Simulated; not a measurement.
# The cost of calculations on CuCl3

CuCl3 has 4 atoms, and is taken here as neutral and with spin multiplicity 1. A run at the CCSDT(Q)/def2-SVP level (85 basis functions) needed 56 s, on one NVIDIA H100 GPU and 2 threads of an AMD EPYC 7R13 (Zen 3). Every run below took under five minutes.

Neighbour distances: Cu–Cl 2.07 to 2.10 Å. Single points, computed with an electronic-structure code. Settings: def2-SVP (85 functions).

| Method | Energy (hartree) | Correlation energy (hartree) | Wall time | Hardware | Notes |
| --- | --- | --- | --- | --- | --- |
| PBE | −3019.67890 | – | 54 s | 1 thread, AMD EPYC 7R13 (Zen 3) | unrestricted |
| r²SCAN | −3020.40167 | – | 2.4 min | 1 thread, AMD EPYC 7R13 (Zen 3) | unrestricted |
| HF | −3016.81350 | – | 38 s | 1 thread, AMD EPYC 7R13 (Zen 3) | unrestricted |
| B3LYP | −3020.56210 | – | 19 s | 1 thread, AMD EPYC 7R13 (Zen 3) | unrestricted |
| PBE0 | −3019.77507 | – | 20 s | 1 thread, AMD EPYC 7R13 (Zen 3) | unrestricted |
| ωB97M-V | −3020.31272 | – | 62 s | 1 thread, AMD EPYC 7R13 (Zen 3) | unrestricted |
| B2PLYP | −3019.66769 | – | 67 s | 1 thread, AMD EPYC 7R13 (Zen 3) | 24 frozen orbitals; unrestricted |
| RPA@PBE | −3017.78231 | −1.10764 | 53 s | 1 thread, AMD EPYC 7R13 (Zen 3) | 24 frozen orbitals; unrestricted |
| CCSD(T) | −3017.51496 | −0.79098 | 63 s | 1 thread, AMD EPYC 7R13 (Zen 3) | 24 frozen orbitals |
| CCSDT(Q) | −3017.51951 | −0.79551 | 56 s | 1 × NVIDIA H100 + 2 threads, AMD EPYC 7R13 (Zen 3) | 24 frozen orbitals |

No ratio to PBE is drawn for the higher levels, because of different hardware or settings or searches for a lower state. ⟨S²⟩ of the unrestricted determinant reaches 1.01, against 0.00 for a pure spin state.

The CCSDT(Q) run was launched with `dft run in.yaml --threads 2 --pin off --events-out ev --progress --plain --max-ram 24576MiB --backend cuda --devices 0, --max-vram 18GiB`.

Each time is the wall time of a single run on a host shared with other jobs, which makes it rough. Other jobs may have used the GPU too. The program was a development build of December 2026, and later builds may differ in speed. Unless noted, its times include a search for a lower state from other starts. Results belong to these settings; their convergence is not shown here.
